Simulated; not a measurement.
Timings for C2H7AlF2: PBE, CCSD(T) and more

C2H7AlF2 has 12 atoms, and is taken here as neutral and with spin multiplicity 1. A run at the CCSD(T)/def2-TZVPP level (264 basis functions) needed 32 s, on 8 threads of an Intel Xeon Platinum 8559C (Emerald Rapids). Every run below took under a minute.

Neighbour distances: Al–F 1.65 Å, Al–C 1.93 Å, C–H 1.09 to 1.10 Å. No bond of normal length joins CH3AlF2 and CH4, which come within 2.45 Å. Single points, computed with an electronic-structure code. Hardware for each run: 8 threads of an Intel Xeon Platinum 8559C (Emerald Rapids).

Method     Basis                       Energy (hartree)  Correlation energy (hartree)  HOMO–LUMO gap (eV)  Wall time  Notes
LDA        def2-TZVPP (264 functions)  −519.73160        –                             –                   0.50 s
PBE-D4     def2-TZVPP (264 functions)  −522.39861        –                             –                   0.60 s
B97M-V     def2-TZVPP (264 functions)  −522.71663        –                             –                   1.7 s
r²SCAN-D4  def2-TZVPP (264 functions)  −522.68731        –                             –                   1.0 s
HF         STO-3G (36 functions)       −514.06852        –                             –                   0.10 s
B3LYP-D4   def2-TZVPP (264 functions)  −522.89056        –                             –                   0.85 s
PBE0-D4    def2-TZVPP (264 functions)  −522.43865        –                             9.03                0.90 s
ωB97M-V    def2-TZVPP (264 functions)  −522.72401        –                             –                   2.0 s
PBE-QIDH   def2-TZVPP (264 functions)  −522.31824        –                             –                   1.6 s      9 frozen orbitals
MP2        def2-QZVPP (508 functions)  −521.97134        −1.03951                      –                   6.5 s      9 frozen orbitals
RPA@PBE    def2-TZVPP (264 functions)  −522.39184        −1.53910                      –                   1.6 s      9 frozen orbitals
CCSD(T)    def2-TZVPP (264 functions)  −521.93641        −1.02635                      –                   32 s       9 frozen orbitals

With matching settings and hardware, PBE-QIDH/def2-TZVPP took about as long as B97M-V/def2-TZVPP, RPA@PBE/def2-TZVPP about as long and CCSD(T)/def2-TZVPP about 19 times as long. No ratio to B97M-V/def2-TZVPP is drawn for B3LYP-D4/def2-TZVPP, PBE0-D4/def2-TZVPP or MP2/def2-QZVPP, because of different settings or a very short run.

The CCSD(T)/def2-TZVPP run was launched with:
    dft run in.yaml --threads 8 --pin off --events-out ev --progress --plain --max-ram 19148MiB

Each time is the wall time of a single run on a host shared with other jobs, which makes it rough. The program was a development build of December 2026, and later builds may differ in speed. Unless noted, its times include a search for a lower state from other starts. Results belong to these settings; their convergence is not shown here.
